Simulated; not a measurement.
# How long does r²SCAN take for C4H6Cl2O?

C4H6Cl2O (SMILES ClC(Cl)C1CCO1) has 13 atoms, and is taken here as neutral and with spin multiplicity 1. A run at the r²SCAN-D4/def2-SVP level (136 basis functions) needed 1.8 s, on 4 threads of an Arm Neoverse V1.

Neighbour distances: C–Cl 1.77 Å, C–O 1.42 to 1.43 Å, C–C 1.52 to 1.53 Å, C–H 1.09 to 1.10 Å. Single points, run with an electronic-structure code. Hardware for each run: 4 threads of an Arm Neoverse V1.
- r²SCAN-D4 (def2-SVP, 136 functions; no search from other starts): 1.8 s; energy −1150.97049 hartree
- HF (STO-3G, 49 functions): 0.20 s; energy −1136.10441 hartree

No cost ratio is given, since the runs differ in settings.

The r²SCAN-D4/def2-SVP run was launched with `dft run input.yaml --threads 4 --pin off --max-ram 7830MiB --events-out events.jsonl --progress --plain --runs-dir runs`.

Times are wall-clock times, each measured once on a shared host, where other jobs can slow it. The times of the program are those of a development build of December 2026. Unless noted, its times include a search for a lower state from other starts. The results hold for the settings shown, and need not be converged.
